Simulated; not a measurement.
# C2H8BSeZn: results and run times by method

C2H8BSeZn (SMILES BCC[SeH+][ZnH]) has 13 atoms, and is taken here with a charge of +1 and with spin multiplicity 1. A run at the r²SCAN-D4/def2-SVP level (145 basis functions) needed 7.5 s, on 2 threads of an Intel Xeon at 2.5 GHz (Skylake/Cascade Lake).

Neighbour distances include: Zn–Se 2.56 Å, C–Se 1.99 Å, C–C 1.52 Å, B–C 1.59 Å. Single points, computed with an electronic-structure code. Each run used 2 threads of an Intel Xeon at 2.5 GHz (Skylake/Cascade Lake).
- r²SCAN-D4 (def2-SVP, 145 functions; no search from other starts): 7.5 s; energy −4285.81992 hartree
- HF (STO-3G, 59 functions): 5.7 s; energy −4234.44482 hartree

No cost ratio is given, since the runs differ in settings.

The r²SCAN-D4/def2-SVP run was launched with `dft run input.yaml --threads 2 --pin off --max-ram 4350MiB --events-out events.jsonl --progress --plain --runs-dir runs`.

Times are wall-clock times, each measured once on a host shared with other jobs, which makes it rough. The program was a development build of December 2026, and later builds may differ in speed. Unless noted, its times include a search for a lower state from other starts. Results belong to these settings; their convergence is not shown here.
